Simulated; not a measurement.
# How long does r²SCAN take for K3NaS2O8?

The system is a crystal of composition K3NaS2O8. A run at the r²SCAN level (14 atoms, 5×5×3 k mesh) needed 13 s, on 1 thread of an AMD EPYC 9R14 (Zen 4). Every run below took under a minute.

Cell: 14 atoms, space group P-3m1, edges of 5.765, 5.765 and 7.412 Å, angles of 90°, 90° and 120°, 15.24 Å³ per atom. Single points with forces, stress, populations and field gradients, computed with an electronic-structure code. Settings: a 5×5×3 k mesh; no spin polarisation. Each one ran with 1 thread of an AMD EPYC 9R14 (Zen 4).

| Method | Basis | Gap (eV) | Pressure (GPa) | Largest force (eV/Å) | Wall time |
| --- | --- | --- | --- | --- | --- |
| LDA | PAW, 420 eV | 5.02 | −5.8 | 0.620 | 6.1 s |
| r²SCAN | PAW, 500 eV | 6.01 | −3.6 | 0.718 | 13 s |

No ratio is drawn from the two times, since the runs differ in settings. The forces show that the atoms are well away from equilibrium.

The r²SCAN run was launched with `dft run input.yaml --threads 1 --pin off --max-ram 3072MiB --backend cpu --events-out ev --progress --plain --runs-dir out`.

Times are wall-clock times, each measured once on a host shared with other jobs, which makes it rough. The program was a development build of December 2026, and later builds may differ in speed. Gaps are read on the k mesh, which can miss the band edges. Results belong to these settings; their convergence is not shown here.
